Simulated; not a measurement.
CH9BSi3 at 8 levels of theory: results, times and hardware

CH9BSi3 has 14 atoms, and is taken here as neutral and with spin multiplicity 1. A run at the CCSD(T)/def2-TZVPP level (314 basis functions) needed 18 min, on 4 threads of an Arm Neoverse V1.

Neighbour distances include: Si–Si 2.40 Å, Si–C 1.86 to 1.93 Å, B–Si 1.96 to 2.25 Å, B–C 1.55 Å. Single points, run with an electronic-structure code. Each one ran with 4 threads of an Arm Neoverse V1.

Method     Basis                       Energy (hartree)  Correlation energy (hartree)  HOMO–LUMO gap (eV)  Dipole (D)  Wall time  Notes
PBE-D4     def2-TZVPP (314 functions)  −936.31161        –                             3.48                0.56        4.5 s      also forces
r²SCAN-D4  def2-TZVPP (314 functions)  −936.73898        –                             3.89                0.55        8.5 s      also forces
PBE0-D4    def2-TZVPP (314 functions)  −936.41598        –                             5.31                –           6.0 s
ωB97M-V    def2-TZVPP (314 functions)  −936.74071        –                             9.15                0.48        22 s       also forces
ωB97X-V    def2-TZVPP (314 functions)  −936.70640        –                             9.52                –           15 s
B2PLYP     def2-TZVPP (314 functions)  −936.41816        –                             –                   –           11 s       17 frozen orbitals
MP2        def2-QZVPP (594 functions)  −935.32121        −0.69786                      –                   –           43 s       17 frozen orbitals
CCSD(T)    def2-TZVPP (314 functions)  −935.35197        −0.75811                      –                   –           18 min     17 frozen orbitals

At the same numerical settings on the same kind of machine, r²SCAN-D4/def2-TZVPP took about 1.9 times as long as PBE-D4/def2-TZVPP, and ωB97M-V/def2-TZVPP about 4.8 times. No ratio to PBE-D4/def2-TZVPP is drawn for the other higher levels, since the runs differ in settings.

The CCSD(T)/def2-TZVPP run was launched with:
    dft run in.yaml --threads 4 --pin off --events-out ev --progress --plain --max-ram 10444MiB

Each time is the wall time of a single run on a shared host, where other jobs can slow it. The times of the program are those of a development build of December 2026. Unless noted, its times include a search for a lower state from other starts. Results belong to these settings; their convergence is not shown here.
